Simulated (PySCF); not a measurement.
# The cost of calculations on C7H8O3S

C7H8O3S (SMILES CS(=O)(=O)c1cccc(O)c1) has 19 atoms, and is taken here as neutral and with spin multiplicity 1. A run at the PBE0/def2-SVPD level (300 basis functions) finished in 73 s in PySCF, on 1 thread of an AMD EPYC. Every run below took under five minutes.

Neighbour distances include: S–O 1.46 Å, C–S 1.78 Å, C–O 1.35 Å, C–C 1.39 to 1.40 Å. NMR calculation with field gradients, computed with PySCF 2.14.0 (with in-house routines). Settings: pcSseg-1 (234 functions); density fitting; continuum solvent, chloroform. ωB97X-D took 2.7 min on 1 thread of an AMD EPYC. Result: mean C shielding 59.8 ppm, mean H shielding 25.90 ppm, HOMO–LUMO gap 9.28 eV.

The geometry is the same as above. Single point, run with PySCF 2.14.0 (with in-house routines). Settings: def2-SVPD (300 functions); density fitting; continuum solvent, chloroform. PBE0 took 73 s on 1 thread of an AMD EPYC. Result: energy −894.23612 hartree, HOMO–LUMO gap 5.79 eV, dipole 5.49 D.

Times are wall-clock times, each measured once on a host shared with other jobs, which makes it rough. The results hold for the settings shown, and need not be converged.
